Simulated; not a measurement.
Timings for C6H6: PBE, PBE0 and more

C6H6 has 12 atoms, and is taken here with a charge of +1 and with spin multiplicity 2. A run at the PBE0-D4/def2-SVP level (114 basis functions) finished in 5.0 s, on 4 threads of an Arm Neoverse V2. Every run below took under a minute.

Neighbour distances: C–C 1.23 to 1.42 Å, C–H 1.09 to 1.10 Å. Single points, run with an electronic-structure code. Settings: unrestricted. Each run used 4 threads of an Arm Neoverse V2.

Method     Basis                     Energy (hartree)  Wall time  Notes
LDA        def2-TZVPP                −229.73617        7.4 s
PBE-D4     def2-TZVPP                −231.61132        14 s
r²SCAN-D4  def2-TZVPP                −231.77205        33 s
B3LYP-D4   def2-TZVPP                −231.93031        26 s
PBE0-D4    def2-SVP (114 functions)  −231.37070        5.0 s
ωB97M-V    def2-TZVPP                −231.79469        58 s
B2PLYP     def2-TZVPP                −231.69452        38 s       6 frozen orbitals

No ratio to PBE-D4/def2-TZVPP is drawn for the higher levels, because of different settings or searches for a lower state.

The PBE0-D4/def2-SVP run was launched with:
    dft run input.yaml --threads 4 --pin off --max-ram 10240MiB --backend cpu --events-out ev --progress --plain --runs-dir out

Times are wall-clock times, each measured once on a host shared with other jobs, which makes it rough. The times of the program are those of a development build of December 2026. Unless noted, its times include a search for a lower state from other starts. The results hold for the settings shown, and need not be converged.
